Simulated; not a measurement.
# What PBE and CCSDTQ cost for BSiHO

BSiHO has 4 atoms, and is taken here as neutral and with spin multiplicity 1. A run at the CCSDTQ/cc-pVDZ level (51 basis functions) needed 82 s, on one NVIDIA H100 GPU and 2 threads of an AMD EPYC 7R13 (Zen 3). Every run below took under five minutes.

Neighbour distances: Si–O 1.52 Å, B–Si 2.03 Å, B–H 1.20 Å. Single points, computed with an electronic-structure code.

| Method | Basis | Energy (hartree) | Correlation energy (hartree) | Wall time | Hardware | Notes |
| --- | --- | --- | --- | --- | --- | --- |
| PBE | cc-pVDZ (51 functions) | −389.77560 | – | 3.7 s | 1 thread, AMD EPYC 7R13 (Zen 3) | unrestricted |
| r²SCAN | cc-pVDZ (51 functions) | −389.96058 | – | 10 s | 1 thread, AMD EPYC 7R13 (Zen 3) | unrestricted |
| HF | cc-pVDZ (51 functions) | −388.93237 | – | 2.3 s | 1 thread, AMD EPYC 7R13 (Zen 3) | unrestricted |
| B3LYP | cc-pVDZ (51 functions) | −390.05853 | – | 3.6 s | 1 thread, AMD EPYC 7R13 (Zen 3) | unrestricted |
| PBE0 | cc-pVDZ (51 functions) | −389.79408 | – | 4.7 s | 1 thread, AMD EPYC 7R13 (Zen 3) | unrestricted |
| ωB97M-V | cc-pVDZ (51 functions) | −389.97978 | – | 8.5 s | 1 thread, AMD EPYC 7R13 (Zen 3) | unrestricted |
| B2PLYP | cc-pVDZ (51 functions) | −389.82067 | – | 9.0 s | 1 thread, AMD EPYC 7R13 (Zen 3) | 7 frozen orbitals; unrestricted |
| RPA@PBE | cc-pVDZ (51 functions) | −389.46504 | −0.57542 | 6.5 s | 1 thread, AMD EPYC 7R13 (Zen 3) | 7 frozen orbitals; unrestricted |
| CCSD(T) | cc-pVDZ (51 functions) | −389.31034 | −0.37797 | 20 s | 1 thread, AMD EPYC 7R13 (Zen 3) | 7 frozen orbitals; unrestricted |
| CCSD(T) | cc-pVTZ (108 functions) | −389.44653 | −0.45852 | 15 s | 1 × NVIDIA H100 + 2 threads, AMD EPYC 7R13 (Zen 3) | 7 frozen orbitals; unrestricted |
| CCSDT(Q) | cc-pVDZ (51 functions) | −389.31777 | −0.38539 | 21 s | 1 × NVIDIA H100 + 2 threads, AMD EPYC 7R13 (Zen 3) | 7 frozen orbitals; unrestricted |
| CCSDTQ | cc-pVDZ (51 functions) | −389.31699 | −0.40132 | 82 s | 1 × NVIDIA H100 + 2 threads, AMD EPYC 7R13 (Zen 3) | 7 frozen orbitals |

No ratio to PBE/cc-pVDZ is drawn for the higher levels, because of different hardware or settings or searches for a lower state. ⟨S²⟩ of the unrestricted determinant reaches 0.71, against 0.00 for a pure spin state. CCSDT(Q)/cc-pVDZ lies 7.43 millihartree below CCSD(T)/cc-pVDZ. The T1 diagnostic reaches 0.098, so coupled cluster is less dependable here than usual.

The CCSDTQ/cc-pVDZ run was launched with `dft run in.yaml --threads 2 --pin off --events-out ev --progress --plain --max-ram 24576MiB --backend cuda --devices 0, --max-vram 18GiB`.

Times are wall-clock times, each measured once on a shared host, where other jobs can slow it. Other jobs may have used the GPU too. The program was a development build of December 2026, and later builds may differ in speed. Unless noted, its times include a search for a lower state from other starts. Results belong to these settings; their convergence is not shown here.
